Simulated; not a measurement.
# C15H21CoS6: results and run times by method

C15H21CoS6 has 43 atoms, and is taken here with a charge of +1 and with spin multiplicity 2. A run at the B3LYP-D4/def2-TZVP level (858 basis functions) took 12 s, on one NVIDIA H100 GPU and 2 threads of an AMD EPYC 7R13 (Zen 3), building on an earlier run.

Neighbour distances: Co–S 2.24 to 2.25 Å, C–S 1.70 Å, C–C 1.41 to 1.51 Å, C–H 1.10 to 1.11 Å. Single points, run with an electronic-structure code. Settings: def2-TZVP (858 functions); unrestricted; no search from other starts; density fitting. Each one ran with one NVIDIA H100 GPU and 2 threads of an AMD EPYC 7R13 (Zen 3).

| Method | Energy (hartree) | Wall time | Notes |
| --- | --- | --- | --- |
| PBE-D4 | −4354.43299 | 18 s | started from an earlier run |
| B97M-V | −4355.47174 | 21 s | started from an earlier run |
| r²SCAN-D4 | −4355.87055 | 19 s | started from an earlier run |
| B3LYP-D4 | −4356.56541 | 12 s | started from an earlier run |
| BHLYP-D4 | −4355.86598 | 19 s | started from an earlier run |
| PBE0-D4 | −4354.59335 | 21 s |  |

No ratio to PBE-D4 is drawn for the higher levels, because of different settings or a start from an earlier run. ⟨S²⟩ of the unrestricted determinant reaches 0.92, against 0.75 for a pure spin state.

The B3LYP-D4 run was launched with `dft run in.yaml --threads 2 --pin off --events-out ev --progress --plain --max-ram 20480MiB --backend cuda --devices 0, --max-vram 18GiB`.

Times are wall-clock times, each measured once on a host shared with other jobs, which makes it rough. Other jobs may have used the GPU too. The program was a development build of December 2026, and later builds may differ in speed. Results belong to these settings; their convergence is not shown here.
